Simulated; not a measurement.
The cost of calculations on YAg16Ga15S32

The system is a supercell of composition YAg16Ga15S32. A relaxation of the atoms at the HSE06 level (64 atoms, 1×1×1 shifted k mesh) finished in 43 s, on one NVIDIA GB200 GPU and 8 threads of an Arm Neoverse V2.

Starting cell: 64 atoms, edges of 11.304, 11.304 and 10.496 Å, angles of 90°, 20.96 Å³ per atom. Relaxation of the atoms, run with an electronic-structure code. Further output: populations and analysis of states. Settings: plane waves to 420 eV with PAW; a 1×1×1 shifted k mesh; no spin polarisation; symmetry off. HSE06 took 43 s on one NVIDIA GB200 GPU and 8 threads of an Arm Neoverse V2. Result: gap 3.29 eV.

Starting cell: 64 atoms, edges of 11.304, 11.304 and 10.496 Å, angles of 90°, 20.96 Å³ per atom. Its atoms' positions may differ from those above. Relaxation of the atoms, run with an electronic-structure code. Further output: populations. Settings: plane waves to 420 eV with PAW; a 1×1×1 shifted k mesh; no spin polarisation; symmetry off. PBEsol took 5.3 s on one NVIDIA GB200 GPU and 8 threads of an Arm Neoverse V2. Result: gap 1.94 eV.

The HSE06 run was launched with:
    dft run in.yaml --threads 8 --pin off --max-ram 118750MiB --runs-dir r --events-out ev --progress --plain --backend cuda --devices 0, --max-vram 170GiB

Each time is the wall time of a single run on a shared host, where other jobs can slow it. Other jobs may have used the GPU too. The times of the program are those of a development build of December 2026. Gaps lie between the cell's highest filled and lowest empty level on the k mesh. The results hold for the settings shown, and need not be converged.
